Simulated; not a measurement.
# What r²SCAN and CCSD(T) cost for C2H7LiN2

C2H7LiN2 has 12 atoms, and is taken here as neutral and with spin multiplicity 1. A run at the CCSD(T)/def2-SVP level (100 basis functions) finished in 30 s, on 2 threads of an AMD EPYC (Zen 3). Every run below took under a minute.

Neighbour distances include: C–N 1.41 to 1.50 Å, Li–N 1.76 to 2.00 Å, Li–C 2.32 Å, N–H 1.02 Å. Single points, run with an electronic-structure code. Each run used 2 threads of an AMD EPYC (Zen 3).

| Method | Basis | Energy (hartree) | Correlation energy (hartree) | Wall time | Notes |
| --- | --- | --- | --- | --- | --- |
| MP2 | def2-TZVPP (241 functions) | −197.05341 | −0.82952 | 20 s | 4 frozen orbitals |
| CCSD(T) | def2-SVP (100 functions) | −196.71650 | −0.71013 | 30 s | 4 frozen orbitals |

No ratio is drawn from the two times, since the runs differ in settings.

Another geometry was used too. Neighbour distances include: C–N 1.42 to 1.47 Å, Li–N 1.75 to 2.13 Å, Li–C 2.36 Å, N–H 1.02 Å. Single point, run with an electronic-structure code. Settings: def2-SVP (100 functions); no search from other starts. r²SCAN-D4 took 6.0 s on 2 threads of an AMD EPYC (Zen 3). Result: energy −197.18451 hartree.

The CCSD(T)/def2-SVP run was launched with `dft run input.yaml --threads 2 --pin off --max-ram 4350MiB --events-out events.jsonl --progress --plain --runs-dir runs`.

Each time is the wall time of a single run on a host shared with other jobs, which makes it rough. The times of the program are those of a development build of December 2026. Unless noted, its times include a search for a lower state from other starts. Results belong to these settings; their convergence is not shown here.
